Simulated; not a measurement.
# Timings for C3H5F2Ga: LDA, CCSD(T) and more

C3H5F2Ga (SMILES C=C[CH2][Ga]([F])[F]) has 11 atoms, and is taken here as neutral and with spin multiplicity 1. A run at the CCSD(T)/def2-TZVPP level (273 basis functions) finished in 6.9 min, on 4 threads of an Arm Neoverse V2. Every run below took under ten minutes.

Neighbour distances: Ga–F 1.75 Å, Ga–C 1.95 Å, C–C 1.33 to 1.49 Å, C–H 1.08 to 1.10 Å. Single points, run with an electronic-structure code. Each one ran with 4 threads of an Arm Neoverse V2.

| Method | Basis | Energy (hartree) | Correlation energy (hartree) | HOMO–LUMO gap (eV) | Dipole (D) | Wall time | Notes |
| --- | --- | --- | --- | --- | --- | --- | --- |
| LDA | def2-TZVPP (273 functions) | −2236.67565 | – | 5.07 | – | 1.4 s |  |
| BLYP-D4 | def2-TZVPP (273 functions) | −2242.09088 | – | 5.03 | – | 2.3 s |  |
| B97M-V | def2-TZVPP (273 functions) | −2241.63401 | – | 5.48 | – | 11 s |  |
| r²SCAN-D4 | def2-TZVPP (273 functions) | −2241.91151 | – | 5.65 | 3.53 | 5.5 s | also forces |
| HSE06-D4 | def2-TZVPP (273 functions) | −2241.47379 | – | 6.39 | – | 3.7 s |  |
| LC-ωPBE | def2-TZVPP (273 functions) | −2241.63484 | – | 12.08 | – | 3.0 s |  |
| PBE0-D4 | def2-TZVPP (273 functions) | −2241.48971 | – | 7.17 | – | 3.7 s |  |
| B2PLYP | def2-TZVPP (273 functions) | −2241.49938 | – | – | – | 7.5 s | 14 frozen orbitals |
| MP2 | def2-QZVPP (524 functions) | −2240.44975 | −1.54605 | – | – | 31 s | 14 frozen orbitals |
| RPA@PBE | def2-TZVPP (273 functions) | −2240.65037 | −1.89066 | – | – | 7.5 s | 14 frozen orbitals |
| CCSD(T) | def2-TZVPP (273 functions) | −2240.13264 | −1.28428 | – | – | 6.9 min | 14 frozen orbitals |

On like hardware and at like settings, B2PLYP/def2-TZVPP took about 5.4 times as long as LDA/def2-TZVPP, RPA@PBE/def2-TZVPP about 5.4 times and CCSD(T)/def2-TZVPP about 300 times. No ratio to LDA/def2-TZVPP is drawn for r²SCAN-D4/def2-TZVPP or MP2/def2-QZVPP, since the runs differ in settings.

The CCSD(T)/def2-TZVPP run was launched with `dft run in.yaml --threads 4 --pin off --events-out ev --progress --plain --max-ram 11315MiB`.

Times are wall-clock times, each measured once on a shared host, where other jobs can slow it. The program was a development build of December 2026, and later builds may differ in speed. Unless noted, its times include a search for a lower state from other starts. The results hold for the settings shown, and need not be converged.
